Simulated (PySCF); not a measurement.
# C4H7FO at 2 levels of theory: results, times and hardware

C4H7FO (SMILES FCC1COC1) has 13 atoms, and is taken here as neutral and with spin multiplicity 1. A run at the HSE06/def2-SVP level (119 basis functions) needed 7.8 s in PySCF, on 1 thread of an Intel Xeon Platinum 8259CL (Cascade Lake). Every run below took under a minute.

Neighbour distances: C–F 1.37 Å, C–O 1.43 Å, C–C 1.52 to 1.54 Å, C–H 1.09 to 1.10 Å. NMR calculation, run with PySCF 2.14.0 (with in-house routines). Settings: pcSseg-1 (137 functions); density fitting; continuum solvent, dimethylsulfoxide. X3LYP took 15 s on 1 thread of an Intel Xeon Platinum 8259CL (Cascade Lake). Result: mean C shielding 109.1 ppm, mean H shielding 26.91 ppm, HOMO–LUMO gap 8.51 eV.

The geometry is the same as above. Single point, run with PySCF 2.14.0 (with in-house routines). Settings: def2-SVP (119 functions); density fitting; continuum solvent, dimethylsulfoxide. HSE06 took 7.8 s on 1 thread of an Intel Xeon Platinum 8259CL (Cascade Lake). Result: energy −331.07788 hartree, HOMO–LUMO gap 8.57 eV, dipole 1.83 D.

Times are wall-clock times, each measured once on a shared host, where other jobs can slow it. Results belong to these settings; their convergence is not shown here.
